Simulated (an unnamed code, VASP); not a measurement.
Si62: results and run times by method

The system is a supercell of composition Si62 with a charge of +2 per cell. A run at the HSE06 level (62 atoms, 1×1×1 shifted k mesh) finished in 30 s in the unnamed code, on one NVIDIA H100 GPU and 2 threads of an AMD EPYC 7R13 (Zen 3).

Cell: 62 atoms, edges of 10.866 Å, angles of 90°, 20.69 Å³ per atom. Single points with forces, populations and analysis of states, computed with the unnamed code. Settings: a 1×1×1 shifted k mesh; no spin polarisation; symmetry off. Each run used one NVIDIA H100 GPU and 2 threads of an AMD EPYC 7R13 (Zen 3).

Method  Basis        Gap (eV)  Largest force (eV/Å)  Wall time
r²SCAN  PAW, 500 eV  1.16      0.110                 9.7 s
HSE06   PAW, 420 eV  –         0.110                 30 s

No cost ratio is given, since the runs differ in settings. At one k point in this cell, the results of HSE06 may be off.

The cell is the same as above. Single points with forces and stress, run with VASP 6.6.1. Settings: a 1×1×1 shifted k mesh; no spin polarisation; symmetry off. Hardware for each run: 1 MPI rank on an Intel Xeon Platinum 8259CL (Cascade Lake).

Method  Basis             Largest force (eV/Å)
PBEsol  PAW (Si), 400 eV  0.019
r²SCAN  PAW (Si), 440 eV  0.131

The HSE06 run was launched with:
    dft run in.yaml --threads 2 --pin off --max-ram 20900MiB --runs-dir r --events-out ev --progress --plain --backend cuda --devices 0, --max-vram 18GiB

Each time is the wall time of a single run on a shared host, where other jobs can slow it. Other jobs may have used the GPU too. The times of the unnamed code are those of a development build of December 2026. Gaps lie between the cell's highest filled and lowest empty level on the k mesh. The results hold for the settings shown, and need not be converged.
